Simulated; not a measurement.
# What HF and r²SCAN cost for InSi2NH8O2

InSi2NH8O2 has 14 atoms, and is taken here as neutral and with spin multiplicity 1. A run at the r²SCAN-D4/def2-SVP level (144 basis functions) finished in 3.9 s, on 2 threads of an Arm Neoverse V2.

Neighbour distances include: In–O 2.44 to 2.58 Å, In–N 2.64 Å, Si–O 1.57 to 1.63 Å, Si–N 1.81 Å. Single points, computed with an electronic-structure code. Each run used 2 threads of an Arm Neoverse V2.
- r²SCAN-D4 (def2-SVP, 144 functions; no search from other starts; core potential): 3.9 s; energy −978.84496 hartree, HOMO–LUMO gap 4.64 eV
- HF (STO-3G, 68 functions): 0.76 s; energy −6460.18035 hartree

No ratio is drawn from the two times, since the runs differ in settings.

The r²SCAN-D4/def2-SVP run was launched with `dft run input.yaml --threads 2 --pin off --max-ram 6090MiB --events-out events.jsonl --progress --plain --runs-dir runs`.

Each time is the wall time of a single run on a shared host, where other jobs can slow it. The times of the program are those of a development build of December 2026. Unless noted, its times include a search for a lower state from other starts. Results belong to these settings; their convergence is not shown here.
